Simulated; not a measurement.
# Timings for SiNS: PBE, CCSDT(Q) and more

SiNS has 3 atoms, and is taken here with a charge of +1 and with spin multiplicity 5, which need not be its ground state. A run at the CCSDT(Q)/cc-pVTZ level (98 basis functions) took 70 s, on one NVIDIA H100 GPU and 2 threads of an AMD EPYC 7R13 (Zen 3).

Neighbour distances: Si–S 2.15 Å, N–S 1.58 Å. Single points, computed with an electronic-structure code. Settings: cc-pVTZ (98 functions); unrestricted.

| Method | Energy (hartree) | Correlation energy (hartree) | Wall time | Hardware | Notes |
| --- | --- | --- | --- | --- | --- |
| PBE | −741.56970 | – | 7.5 s | 1 × NVIDIA H100 + 2 threads, AMD EPYC 7R13 (Zen 3) |  |
| r²SCAN | −741.86629 | – | 5.0 s | 1 × NVIDIA H100 + 2 threads, AMD EPYC 7R13 (Zen 3) |  |
| HF | −740.50253 | – | 13 s | 1 thread, AMD EPYC 7R13 (Zen 3) |  |
| B3LYP | −741.96743 | – | 2.2 s | 1 × NVIDIA H100 + 2 threads, AMD EPYC 7R13 (Zen 3) |  |
| PBE0 | −741.61662 | – | 2.9 s | 1 × NVIDIA H100 + 2 threads, AMD EPYC 7R13 (Zen 3) |  |
| ωB97M-V | −741.87630 | – | 7.0 s | 1 × NVIDIA H100 + 2 threads, AMD EPYC 7R13 (Zen 3) |  |
| B2PLYP | −741.64923 | – | 8.0 s | 1 × NVIDIA H100 + 2 threads, AMD EPYC 7R13 (Zen 3) | 11 frozen orbitals |
| RPA@PBE | −741.11269 | −0.67442 | 5.0 s | 1 × NVIDIA H100 + 2 threads, AMD EPYC 7R13 (Zen 3) | 11 frozen orbitals |
| CCSD(T) | −740.91191 | −0.40935 | 22 s | 1 × NVIDIA H100 + 2 threads, AMD EPYC 7R13 (Zen 3) | 11 frozen orbitals |
| CCSDT(Q) | −740.91751 | −0.41495 | 70 s | 1 × NVIDIA H100 + 2 threads, AMD EPYC 7R13 (Zen 3) | 11 frozen orbitals |

No ratio to PBE is drawn for the higher levels, because of searches for a lower state. ⟨S²⟩ of the unrestricted determinant reaches 6.18, against 6.00 for a pure spin state. CCSDT(Q) lies 5.60 millihartree below CCSD(T). The T1 diagnostic reaches 0.054, so coupled cluster is less dependable here than usual.

The CCSDT(Q) run was launched with `dft run in.yaml --threads 2 --pin off --events-out ev --progress --plain --max-ram 16896MiB --backend cuda --devices 0, --max-vram 18GiB`.

Times are wall-clock times, each measured once on a shared host, where other jobs can slow it. Other jobs may have used the GPU too. The program was a development build of December 2026, and later builds may differ in speed. Unless noted, its times include a search for a lower state from other starts. Results belong to these settings; their convergence is not shown here.
